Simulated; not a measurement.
# What BLYP and CCSD(T) cost for HfH2O3

HfH2O3 has 6 atoms, and is taken here as neutral and with spin multiplicity 1. A run at the CCSD(T)/def2-TZVPP level (177 basis functions) took 54 s, on 4 threads of an Arm Neoverse V1, building on an earlier run.

Neighbour distances: Hf–O 1.94 to 1.95 Å, O–O 1.52 Å, Hf–H 1.88 Å, O–H 0.96 Å. Single points, run with an electronic-structure code. Settings: no search from other starts; core potential; started from an earlier run. Each run used 4 threads of an Arm Neoverse V1.

| Method | Basis | Energy (hartree) | Correlation energy (hartree) | HOMO–LUMO gap (eV) | Wall time | Notes |
| --- | --- | --- | --- | --- | --- | --- |
| BLYP-D4 | def2-TZVP (145 functions) | −274.99331 | – | 2.80 | 1.1 s |  |
| revPBE-D4 | def2-TZVP (145 functions) | −275.01845 | – | 2.99 | 1.1 s |  |
| B97M-V | def2-TZVP (145 functions) | −274.96183 | – | 3.42 | 4.3 s |  |
| r²SCAN-D4 | def2-TZVP (145 functions) | −274.93778 | – | 3.49 | 2.3 s |  |
| CAM-B3LYP-D4 | def2-TZVP (145 functions) | −274.90813 | – | 7.66 | 1.6 s |  |
| PBE0-D4 | def2-TZVP (145 functions) | −274.76458 | – | 5.31 | 1.3 s |  |
| ωB97M-V | def2-TZVP (145 functions) | −274.87573 | – | 9.51 | 4.9 s |  |
| MP2 | def2-TZVP (145 functions) | −274.34478 | −1.00548 | – | 0.90 s | 3 frozen orbitals |
| RPA@PBE | def2-TZVP (145 functions) | −274.76596 | −1.50236 | – | 2.4 s | 3 frozen orbitals |
| CCSD(T) | def2-TZVPP (177 functions) | −274.43068 | −1.08372 | – | 54 s | 3 frozen orbitals |

No ratio to BLYP-D4/def2-TZVP is drawn for the higher levels, because of different settings or a start from an earlier run.

The CCSD(T)/def2-TZVPP run was launched with `dft run in.yaml --threads 4 --pin off --events-out ev --progress --plain --max-ram 3916MiB`.

Each time is the wall time of a single run on a host shared with other jobs, which makes it rough. The program was a development build of December 2026, and later builds may differ in speed. The results hold for the settings shown, and need not be converged.
